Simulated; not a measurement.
# ZrCu4 at 3 levels of theory: results, times and hardware

ZrCu4 has 5 atoms, and is taken here as neutral and with spin multiplicity 1. A run at the PBE0-D4/def2-TZVP level (220 basis functions) finished in 14 s, on 4 threads of an Arm Neoverse V1. Every run below took under a minute.

Neighbour distances: Zr–Cu 2.54 to 2.56 Å, Cu–Cu 2.43 to 2.66 Å. Single points, computed with an electronic-structure code. Settings: def2-TZVP (220 functions); no search from other starts; core potential. Each run used 4 threads of an Arm Neoverse V1.

| Method | Energy (hartree) | HOMO–LUMO gap (eV) | Wall time | Notes |
| --- | --- | --- | --- | --- |
| PBE-D4 | −6608.24865 | 0.30 | 6.5 s | started from an earlier run |
| r²SCAN-D4 | −6609.14085 | 0.48 | 14 s | started from an earlier run |
| PBE0-D4 | −6608.15206 | 1.79 | 14 s |  |

No ratio to PBE-D4 is drawn for r²SCAN-D4 or PBE0-D4, because of different settings or a start from an earlier run.

The PBE0-D4 run was launched with `dft run in.yaml --threads 4 --pin off --events-out ev --progress --plain --max-ram 8704MiB`.

Times are wall-clock times, each measured once on a host shared with other jobs, which makes it rough. The program was a development build of December 2026, and later builds may differ in speed. Results belong to these settings; their convergence is not shown here.
